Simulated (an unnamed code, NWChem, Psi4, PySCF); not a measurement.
# CH5FSi at 18 levels of theory: results, times and hardware

CH5FSi (SMILES C[SiH2]F) has 8 atoms, and is taken here as neutral and with spin multiplicity 1. A run at the CCSD(T)/def2-QZVPP level (334 basis functions) took 4.6 s in the unnamed code, on one NVIDIA H100 GPU and 2 threads of an AMD EPYC 7R13 (Zen 3).

Neighbour distances: Si–F 1.60 Å, Si–C 1.85 Å, Si–H 1.48 Å, C–H 1.09 Å. Single points, computed with the unnamed code.

| Method | Basis | Energy (hartree) | Correlation energy (hartree) | HOMO–LUMO gap (eV) | Dipole (D) | Wall time | Hardware | Notes |
| --- | --- | --- | --- | --- | --- | --- | --- | --- |
| BLYP-D4 | def2-TZVPP (174 functions) | −430.55903 | – | 7.44 | – | 1.6 s | 2 threads, AMD EPYC 7R13 (Zen 3) |  |
| revPBE-D4 | def2-TZVPP (174 functions) | −430.49082 | – | 7.50 | – | 1.6 s | 2 threads, AMD EPYC 7R13 (Zen 3) |  |
| B97M-V | def2-TZVPP (174 functions) | −430.48107 | – | 8.12 | – | 5.0 s | 2 threads, AMD EPYC 7R13 (Zen 3) |  |
| r²SCAN-D4 | def2-TZVPP (174 functions) | −430.49651 | – | 8.26 | 1.70 | 3.3 s | 2 threads, AMD EPYC 7R13 (Zen 3) | also forces |
| HSE06-D4 | def2-TZVPP (174 functions) | −430.30777 | – | 8.95 | – | 2.0 s | 2 threads, AMD EPYC 7R13 (Zen 3) |  |
| PBE0-D4 | def2-TZVPP (174 functions) | −430.32162 | – | 9.73 | – | 2.1 s | 2 threads, AMD EPYC 7R13 (Zen 3) |  |
| r²SCAN0-D4 | def2-TZVPP (174 functions) | −430.47798 | – | 10.26 | – | 3.2 s | 2 threads, AMD EPYC 7R13 (Zen 3) |  |
| PBE-QIDH | def2-TZVPP (174 functions) | −430.22054 | – | – | – | 3.8 s | 2 threads, AMD EPYC 7R13 (Zen 3) | 7 frozen orbitals |
| RPA@PBE | def2-TZVPP (174 functions) | −430.19157 | −0.93093 | – | – | 4.0 s | 2 threads, AMD EPYC 7R13 (Zen 3) | 7 frozen orbitals |
| CCSD(T) | def2-TZVPP (174 functions) | −429.90582 | −0.60687 | – | – | 1.9 s | 1 × NVIDIA H100 + 2 threads, AMD EPYC 7R13 (Zen 3) | 7 frozen orbitals |
| CCSD(T) | def2-QZVPP (334 functions) | −429.96469 | −0.64939 | – | – | 4.6 s | 1 × NVIDIA H100 + 2 threads, AMD EPYC 7R13 (Zen 3) | 7 frozen orbitals |

No ratio to BLYP-D4/def2-TZVPP is drawn for the higher levels, because of different hardware or settings or possibly different loads on the hosts.

Another geometry was used too. Neighbour distances: Si–F 1.61 Å, Si–C 1.89 Å, Si–H 1.46 Å, C–H 1.09 Å. Single point, computed with PySCF 2.14.0. Settings: pcseg-0 (41 functions). G₀W₀@APF result: HOMO–LUMO gap 15.17 eV.

The GW gap is that between quasiparticle levels.

Neighbour distances: Si–F 1.60 Å, Si–C 1.85 Å, Si–H 1.48 Å, C–H 1.09 Å. Single points, computed with Psi4 1.11. Settings: 6-311+G** (104 functions).

| Method | Energy (hartree) | Correlation energy (hartree) | HOMO–LUMO gap (eV) | Dipole (D) | Notes |
| --- | --- | --- | --- | --- | --- |
| PBE | −430.24981 | – | 7.31 | 1.89 |  |
| M06-L | −430.54232 | – | 8.15 | 1.90 | also forces |
| HF | −429.26484 | – | 14.24 | 2.07 | also forces |
| B3LYP | −430.59082 | – | 8.97 | 1.94 | also forces |
| B2PLYP | −430.31923 | – | – | – | 7 frozen orbitals; density fitting for correlation |
| MP2 | −429.73266 | −0.46782 | – | – | 7 frozen orbitals |
| MP3 | −429.75587 | −0.49103 | – | – | 7 frozen orbitals |
| CCSD(T) | −429.77783 | −0.51299 | – | – | 7 frozen orbitals |

MP2 gives 91 % of the correlation energy of CCSD(T).

The geometry is the same as just above. Single points, computed with NWChem 7.3.0. Settings: 6-311+G** (104 functions).

| Method | Energy (hartree) | Correlation energy (hartree) | HOMO–LUMO gap (eV) | Dipole (D) | Notes |
| --- | --- | --- | --- | --- | --- |
| PBE | −430.24981 | – | 7.31 | 1.89 | also forces |
| M06-L | −430.54233 | – | 8.14 | 1.90 | also forces |
| HF | −429.26484 | – | – | – | also forces |
| B3LYP | −430.59082 | – | 8.97 | 1.94 | also forces |
| B2PLYP | −430.31924 | – | – | – | 7 frozen orbitals |
| MP2 | −429.73266 | −0.46782 | – | – | 7 frozen orbitals; also forces |
| CCSD(T) | −429.77783 | −0.51299 | – | – | 7 frozen orbitals |

MP2 gives 91 % of the correlation energy of CCSD(T).

The CCSD(T)/def2-QZVPP run was launched with `dft run in.yaml --threads 2 --pin off --events-out ev --progress --plain --max-ram 20480MiB --backend cuda --devices 0, --max-vram 18GiB`.

Each time is the wall time of a single run on a host shared with other jobs, which makes it rough. Other jobs may have used the GPU too. The unnamed code was a development build of December 2026, and later builds may differ in speed. Unless noted, its times include a search for a lower state from other starts. The results hold for the settings shown, and need not be converged.
